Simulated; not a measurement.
# How long does PBE0 take for MgSiPBr?

MgSiPBr has 4 atoms, and is taken here as neutral and with spin multiplicity 3, which need not be its ground state. A run at the PBE0/def2-TZVPD level (178 basis functions) finished in 38 s, on 2 threads of an Arm Neoverse V1.

Neighbour distances: Mg–Br 2.35 Å, Si–P 2.05 Å, Mg–P 2.44 Å, Mg–Si 2.96 Å. Single point, run with an electronic-structure code. Settings: def2-TZVPD (178 functions); unrestricted. PBE0 took 38 s on 2 threads of an Arm Neoverse V1. Result: energy −3404.44788 hartree.

Another geometry was used too. Neighbour distances: Mg–Br 2.43 Å, Si–P 2.10 Å, Mg–P 2.43 Å, Mg–Si 2.71 Å. Single point, run with an electronic-structure code. Settings: def2-SVP (86 functions); unrestricted; no search from other starts. r²SCAN-D4 took 5.1 s on 2 threads of an Arm Neoverse V1. Result: energy −3404.40783 hartree.

The PBE0/def2-TZVPD run was launched with `dft run input.yaml --threads 2 --pin off --max-ram 4350MiB --events-out events.jsonl --progress --plain --runs-dir runs`.

Times are wall-clock times, each measured once on a shared host, where other jobs can slow it. The program was a development build of December 2026, and later builds may differ in speed. Unless noted, its times include a search for a lower state from other starts. The results hold for the settings shown, and need not be converged.
